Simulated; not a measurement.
# C8H7B at 2 levels of theory: results, times and hardware

C8H7B (SMILES C#CC1=CBC(C=C)=C1) has 16 atoms, and is taken here as neutral and with spin multiplicity 1. A run at the r²SCAN-D4/def2-SVP level (161 basis functions) took 7.2 s, on 2 threads of an Intel Xeon at 2.5 GHz (Skylake/Cascade Lake). Every run below took under ten seconds.

Neighbour distances: C–C 1.20 to 1.48 Å, B–C 1.55 to 1.60 Å, C–H 1.05 to 1.09 Å, B–H 1.16 Å. Single points, run with an electronic-structure code. Each run used 2 threads of an Intel Xeon at 2.5 GHz (Skylake/Cascade Lake).
- r²SCAN-D4 (def2-SVP, 161 functions; no search from other starts): 7.2 s; energy −333.31563 hartree, HOMO–LUMO gap 1.43 eV
- HF (STO-3G, 52 functions): 1.3 s; energy −327.49051 hartree

No cost ratio is given, since the runs differ in settings.

The r²SCAN-D4/def2-SVP run was launched with `dft run input.yaml --threads 2 --pin off --max-ram 5220MiB --events-out events.jsonl --progress --plain --runs-dir runs`.

Each time is the wall time of a single run on a host shared with other jobs, which makes it rough. The times of the program are those of a development build of December 2026. Unless noted, its times include a search for a lower state from other starts. The results hold for the settings shown, and need not be converged.
